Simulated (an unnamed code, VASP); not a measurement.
# NaAuO2 at 4 levels of theory: results, times and hardware

The system is a crystal of composition NaAuO2. A run at the r²SCAN+U level (4 atoms, 7×7×7 k mesh) needed 27 min in VASP, with 1 MPI rank on an Intel Xeon Platinum 8488C (Sapphire Rapids).

Cell: 4 atoms, space group R-3m, edges of 6.206 Å, angles of 30.4°, 13.59 Å³ per atom. Single points with forces and stress, computed with VASP 6.6.1. Settings: a 7×7×7 k mesh.

| Method | Basis | Gap (eV) | Pressure (GPa) | Largest force (eV/Å) | Wall time | Hardware | Notes |
| --- | --- | --- | --- | --- | --- | --- | --- |
| LDA+U | PAW (Au, Na_pv, O), 600 eV | none | −7.6 | 0.323 | 3.4 min | 1 MPI rank, Intel Xeon Platinum 8375C (Ice Lake) | U = 1 eV on Au; no spin polarisation |
| PBE | PAW (Au, Na_pv, O), 520 eV | none | 1.8 | 0.214 | 8.8 min | 1 MPI rank, Intel Xeon Platinum 8259CL (Cascade Lake) | spin-polarised; also populations |
| r²SCAN+U | PAW (Au, Na_pv, O), 520 eV | none | −3.3 | 0.017 | 27 min | 1 MPI rank, Intel Xeon Platinum 8488C (Sapphire Rapids) | U = 4 eV on Au; spin-polarised; also populations |

No ratio to PBE is drawn for r²SCAN+U, since the runs differ in hardware and settings.

Starting cell: 4 atoms, space group R-3m, edges of 3.206, 3.206 and 6.968 Å, angles of 103.3°, 103.3° and 60°, 14.95 Å³ per atom. Relaxation of the atoms, computed with the unnamed code. Further output: DOS, Bader charges, populations and fields on a grid. Settings: plane waves to 500 eV with PAW; a 7×7×7 k mesh; no spin polarisation; started from an earlier run. r²SCAN result: no gap.

The r²SCAN+U run was launched with `mpirun -np 1 vasp_std > vasp.out`.

Times are wall-clock times, each measured once on a shared host, where other jobs can slow it. The results hold for the settings shown, and need not be converged.
